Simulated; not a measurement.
# Timings for C36H20O9: PBE and PBE0

C36H20O9 has 65 atoms, and is taken here with a charge of −1 and with spin multiplicity 2. A run at the PBE0-D4/def2-SVP level (730 basis functions) took 11 s, on one NVIDIA H100 GPU and 2 threads of an AMD EPYC 7R13 (Zen 3).

Neighbour distances: C–O 1.36 to 1.37 Å, C–C 1.38 to 1.44 Å, C–H 1.09 to 1.10 Å. Single points, computed with an electronic-structure code. Settings: def2-SVP (730 functions); unrestricted; no search from other starts; density fitting. Each run used one NVIDIA H100 GPU and 2 threads of an AMD EPYC 7R13 (Zen 3).
- PBE-D4 (started from an earlier run): 7.0 s; energy −2057.05843 hartree
- PBE0-D4: 11 s; energy −2057.08651 hartree

No ratio is drawn from the two times, since the runs differ in settings.

The PBE0-D4 run was launched with `dft run in.yaml --threads 2 --pin off --events-out ev --progress --plain --max-ram 22528MiB --backend cuda --devices 0, --max-vram 18GiB`.

Times are wall-clock times, each measured once on a host shared with other jobs, which makes it rough. Other jobs may have used the GPU too. The times of the program are those of a development build of December 2026. Results belong to these settings; their convergence is not shown here.
